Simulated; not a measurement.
# Zr8CO16 at 3 levels of theory: results, times and hardware

The system is a supercell of composition Zr8CO16. A run at the HSE06 level (25 atoms, 1×1×1 shifted k mesh) took 6.9 s, on one NVIDIA H100 GPU and 2 threads of an AMD EPYC 7R13 (Zen 3). Every run below took under ten seconds.

Cell: 25 atoms, edges of 7.358 Å, angles of 121°, 121° and 88.2°, 11.08 Å³ per atom. Single points with forces, computed with an electronic-structure code. Settings: no spin polarisation. Each run used one NVIDIA H100 GPU and 2 threads of an AMD EPYC 7R13 (Zen 3).
- PBE (plane waves to 420 eV with PAW (an earlier set); 2×2×2 shifted mesh): 2.7 s; gap 1.81 eV, largest force 0.384 eV/Å
- r²SCAN (plane waves to 500 eV with PAW (an earlier set); 1×1×1 shifted mesh): 3.6 s; gap 2.22 eV, largest force 0.122 eV/Å
- HSE06 (plane waves to 420 eV with PAW (an earlier set); 1×1×1 shifted mesh): 6.9 s; gap 3.12 eV, largest force 0.319 eV/Å

No ratio to PBE is drawn for r²SCAN or HSE06, since the runs differ in settings.

Each time is the wall time of a single run on a host shared with other jobs, which makes it rough. Other jobs may have used the GPU too. The times of the program are those of a development build of December 2026. Gaps lie between the cell's highest filled and lowest empty level on the k mesh. The 1×1×1 mesh is coarse, and a denser one would cost more. The results hold for the settings shown, and need not be converged.
